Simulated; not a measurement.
# Timings for CH5BFLiSi: HF and r²SCAN

CH5BFLiSi has 10 atoms, and is taken here as neutral and with spin multiplicity 1. A run at the r²SCAN-D4/def2-SVP level (94 basis functions) needed 2.7 s, on 2 threads of an Intel Xeon at 2.5 GHz (Skylake/Cascade Lake).

Neighbour distances include: B–Si 1.93 Å, Li–Si 2.63 Å, Li–F 1.58 Å, B–C 1.58 Å. Single points, computed with an electronic-structure code. Each run used 2 threads of an Intel Xeon at 2.5 GHz (Skylake/Cascade Lake).
- r²SCAN-D4 (def2-SVP, 94 functions; no search from other starts): 2.7 s; energy −462.45943 hartree
- HF (STO-3G, 34 functions): 0.63 s; energy −455.62169 hartree

No cost ratio is given, since the runs differ in settings.

The r²SCAN-D4/def2-SVP run was launched with `dft run input.yaml --threads 2 --pin off --max-ram 4350MiB --events-out events.jsonl --progress --plain --runs-dir runs`.

Times are wall-clock times, each measured once on a host shared with other jobs, which makes it rough. The times of the program are those of a development build of December 2026. Unless noted, its times include a search for a lower state from other starts. The results hold for the settings shown, and need not be converged.
